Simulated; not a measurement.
# The cost of calculations on Ta4Ge

The system is a crystal of composition Ta4Ge. A run at the r²SCAN level (5 atoms, 12×12×12 k mesh) needed 2.4 min, on 1 thread of an AMD EPYC 7R43 (Zen 3).

Starting cell: 5 atoms, space group R-3m, edges of 11.905 Å, angles of 14.2°, 17.78 Å³ per atom. Relaxation of cell and atoms, computed with an electronic-structure code. Settings: plane waves to 420 eV with PAW; a 6×6×6 k mesh; no spin polarisation. PBE took 64 s on 1 thread of an AMD EPYC 7R43 (Zen 3). Result: relaxed volume 18.19 Å³/atom, no gap.

Another cell: 5 atoms, space group R-3m, edges of 5.410 Å, angles of 51.2°, 17.76 Å³ per atom. Single point with forces and stress, computed with an electronic-structure code. Settings: plane waves to 500 eV with PAW; a 12×12×12 k mesh; no spin polarisation. r²SCAN took 2.4 min on 1 thread of an AMD EPYC 7R43 (Zen 3). Result: no gap, pressure −3.0 GPa, largest force 0.072 eV/Å.

The r²SCAN run was launched with `dft run input.yaml --threads 1 --pin off --max-ram 2560MiB --backend cpu --events-out ev --progress --plain --runs-dir out`.

Times are wall-clock times, each measured once on a shared host, where other jobs can slow it. The program was a development build of December 2026, and later builds may differ in speed. Results belong to these settings; their convergence is not shown here.
